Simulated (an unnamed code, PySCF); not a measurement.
# What PBE and CCSD(T) cost for GaH2Br

GaH2Br has 4 atoms, and is taken here with a charge of +1 and with spin multiplicity 2. A run at the CCSD(T)/def2-TZVPP level (124 basis functions) finished in 8.0 s in the unnamed code, on 4 threads of an Arm Neoverse V2, building on an earlier run.

Neighbour distances: Ga–Br 2.31 Å, Ga–H 1.57 Å. Single points, run with the unnamed code. Settings: unrestricted. Each run used 4 threads of an Arm Neoverse V2.

| Method | Basis | Energy (hartree) | Correlation energy (hartree) | Wall time | Notes |
| --- | --- | --- | --- | --- | --- |
| PBE-D4 | def2-TZVP (108 functions) | −4499.19743 | – | 0.95 s | no search from other starts; started from an earlier run |
| r²SCAN-D4 | def2-TZVP (108 functions) | −4499.84738 | – | 2.5 s | no search from other starts; started from an earlier run |
| PBE0-D4 | def2-TZVP (108 functions) | −4499.31937 | – | 1.9 s |  |
| CCSD(T) | def2-TZVPP (124 functions) | −4497.02474 | −0.50101 | 8.0 s | 18 frozen orbitals; no search from other starts; started from an earlier run |

No ratio to PBE-D4/def2-TZVP is drawn for r²SCAN-D4/def2-TZVP, PBE0-D4/def2-TZVP or CCSD(T)/def2-TZVPP, because of different settings or a start from an earlier run.

Another geometry was used too. Neighbour distances: Ga–Br 2.29 Å, Ga–H 1.56 Å. Single point, computed with PySCF 2.14.0. Settings: 6-31G* (68 functions); unrestricted; MP2 (18 frozen orbitals). Result: energy −4496.37886 hartree, correlation energy −0.46114 hartree.

The CCSD(T)/def2-TZVPP run was launched with `dft run in.yaml --threads 4 --pin off --events-out ev --progress --plain --max-ram 3916MiB`.

Each time is the wall time of a single run on a shared host, where other jobs can slow it. The unnamed code was a development build of December 2026, and later builds may differ in speed. Unless noted, its times include a search for a lower state from other starts. Results belong to these settings; their convergence is not shown here.
